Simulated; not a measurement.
# Mg27HO26: results and run times by method

The system is a supercell of composition Mg27HO26 with a charge of +1 per cell. A run at the HSE06 level (54 atoms, 1×1×1 shifted k mesh) needed 31 s, on 8 threads of an Intel Xeon 6975P-C (Granite Rapids), building on an earlier run. Every run below took under a minute.

Cell: 54 atoms, edges of 9.025 Å, angles of 60°, 9.63 Å³ per atom. Single points with forces, computed with an electronic-structure code. Settings: no spin polarisation. Each one ran with 8 threads of an Intel Xeon 6975P-C (Granite Rapids).
- PBE (plane waves to 420 eV with PAW (an earlier set); 2×2×2 shifted mesh; started from an earlier run; also populations and analysis of states): 9.4 s; gap 5.13 eV, largest force 0.036 eV/Å
- r²SCAN (plane waves to 500 eV with PAW (an earlier set); 2×2×2 shifted mesh): 12 s; gap 5.99 eV, largest force 0.096 eV/Å
- HSE06 (plane waves to 420 eV with PAW (an earlier set); 1×1×1 shifted mesh; started from an earlier run; also populations and analysis of states): 31 s; gap 6.88 eV, largest force 0.145 eV/Å

No ratio to PBE is drawn for r²SCAN or HSE06, since the runs differ in settings.

The HSE06 run was launched with `dft run input.yaml --threads 8 --pin off --max-ram 19783MiB --backend cpu --events-out ev --progress --plain --runs-dir out`.

Each time is the wall time of a single run on a shared host, where other jobs can slow it. The program was a development build of December 2026, and later builds may differ in speed. Gaps lie between the cell's highest filled and lowest empty level on the k mesh. The 1×1×1 mesh is coarse, and a denser one would cost more. The results hold for the settings shown, and need not be converged.
